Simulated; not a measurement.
# AlSiHO3: results and run times by method

AlSiHO3 has 6 atoms, and is taken here as neutral and with spin multiplicity 1. A run at the r²SCAN-D4/def2-SVP level (83 basis functions) finished in 4.5 s, on 1 thread of an AMD EPYC (Zen 3). Every run below took under ten seconds.

Neighbour distances: Al–Si 2.47 Å, Si–O 1.50 Å, Al–O 1.58 to 1.65 Å, O–H 0.95 Å. Single points, run with an electronic-structure code. Each run used 1 thread of an AMD EPYC (Zen 3).

| Method | Basis | Energy (hartree) | HOMO–LUMO gap (eV) | Wall time | Notes |
| --- | --- | --- | --- | --- | --- |
| r²SCAN-D4 | def2-SVP (83 functions) | −757.70959 | 2.04 | 4.5 s | no search from other starts |
| HF | STO-3G (34 functions) | −746.58006 | – | 0.61 s |  |

No cost ratio is given, since the runs differ in settings.

The r²SCAN-D4/def2-SVP run was launched with `dft run input.yaml --threads 1 --pin off --max-ram 2610MiB --events-out events.jsonl --progress --plain --runs-dir runs`.

Times are wall-clock times, each measured once on a host shared with other jobs, which makes it rough. The program was a development build of December 2026, and later builds may differ in speed. Unless noted, its times include a search for a lower state from other starts. The results hold for the settings shown, and need not be converged.
